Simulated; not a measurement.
# How long does CCSD(T) take for CH6AlOSn?

CH6AlOSn has 10 atoms, and is taken here with a charge of +1 and with spin multiplicity 1. A run at the CCSD(T)/def2-SVP level (102 basis functions) took 14 s, on 2 threads of an Intel Xeon at 2.5 GHz (Skylake/Cascade Lake). Every run below took under a minute.

Neighbour distances include: Al–Sn 2.68 Å, Sn–O 2.29 Å, Al–O 1.79 Å, Al–C 1.91 Å. Single points, computed with an electronic-structure code. Settings: core potential. Each one ran with 2 threads of an Intel Xeon at 2.5 GHz (Skylake/Cascade Lake).
- PBE0 (def2-TZVPD, 230 functions; also forces): 15 s; energy −573.31455 hartree, HOMO–LUMO gap 6.11 eV
- MP2 (def2-TZVPP, 238 functions; 11 frozen orbitals): 12 s; energy −572.20690 hartree, correlation energy −0.81139 hartree
- CCSD(T) (def2-SVP, 102 functions; 11 frozen orbitals): 14 s; energy −571.71731 hartree, correlation energy −0.55573 hartree

No ratio to PBE0/def2-TZVPD is drawn for MP2/def2-TZVPP or CCSD(T)/def2-SVP, since the runs differ in settings.

The CCSD(T)/def2-SVP run was launched with `dft run input.yaml --threads 2 --pin off --max-ram 4350MiB --events-out events.jsonl --progress --plain --runs-dir runs`.

Times are wall-clock times, each measured once on a host shared with other jobs, which makes it rough. The program was a development build of December 2026, and later builds may differ in speed. Unless noted, its times include a search for a lower state from other starts. The results hold for the settings shown, and need not be converged.
